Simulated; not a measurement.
# The cost of calculations on BSiH3OF

BSiH3OF has 7 atoms, and is taken here as neutral and with spin multiplicity 2. A run at the MP2/def2-SVP level (75 basis functions) needed 0.75 s, on 1 thread of an Intel Xeon 6975P-C (Granite Rapids). Every run below took under ten seconds.

Neighbour distances include: B–Si 2.00 Å, B–F 1.34 Å, B–O 1.35 Å, Si–H 1.49 Å. Single points, computed with an electronic-structure code. Settings: def2-SVP (75 functions); unrestricted. Each one ran with 1 thread of an Intel Xeon 6975P-C (Granite Rapids).

| Method | Energy (hartree) | Correlation energy (hartree) | Wall time | Notes |
| --- | --- | --- | --- | --- |
| PBE | −490.65860 | – | 1.2 s |  |
| HF | −489.48763 | – | 0.77 s |  |
| B3LYP | −491.04983 | – | 1.9 s |  |
| MP2 | −490.02076 | −0.53313 | 0.75 s | 8 frozen orbitals |

No ratio to PBE is drawn for B3LYP or MP2, because of searches for a lower state.

The MP2 run was launched with `dft run job.yaml --threads 1 --pin off --max-ram 3480MiB --events-out events.jsonl --progress --plain --runs-dir runs`.

Each time is the wall time of a single run on a host shared with other jobs, which makes it rough. The times of the program are those of a development build of December 2026. Unless noted, its times include a search for a lower state from other starts. The results hold for the settings shown, and need not be converged.
